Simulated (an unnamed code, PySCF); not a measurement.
What r²SCAN cost for C4H12BP

C4H12BP (SMILES [BH3-][PH+](C)C=CC) has 18 atoms, and is taken here as neutral and with spin multiplicity 1.

Neighbour distances include: C–P 1.81 to 1.83 Å, B–P 1.92 Å, C–C 1.33 to 1.49 Å, P–H 1.40 Å. Single points, computed with the unnamed code. Each one ran with 2 threads of an Intel Xeon at 2.7 GHz.

Method     Basis                     Energy (hartree)  HOMO–LUMO gap (eV)  Wall time  Notes
r²SCAN-D4  def2-SVP (148 functions)  −525.43303        5.37                2.7 s      no search from other starts
HF         STO-3G (46 functions)     −517.86978        –                   0.49 s

Neighbour distances include: C–P 1.81 to 1.83 Å, B–P 1.92 Å, C–C 1.33 to 1.49 Å, P–H 1.40 Å. NMR calculation with field gradients, run with PySCF 2.14.0 (with in-house routines). Settings: pcSseg-1 (169 functions); density fitting; PBE0. Result: mean C shielding 108.4 ppm, mean H shielding 29.16 ppm, HOMO–LUMO gap 7.06 eV.

The r²SCAN-D4/def2-SVP run was launched with:
    dft run input.yaml --threads 2 --pin off --max-ram 5220MiB --events-out events.jsonl --progress --plain --runs-dir runs

Times are wall-clock times, each measured once on a shared host, where other jobs can slow it. The times of the unnamed code are those of a development build of December 2026. Unless noted, its times include a search for a lower state from other starts. Results belong to these settings; their convergence is not shown here.
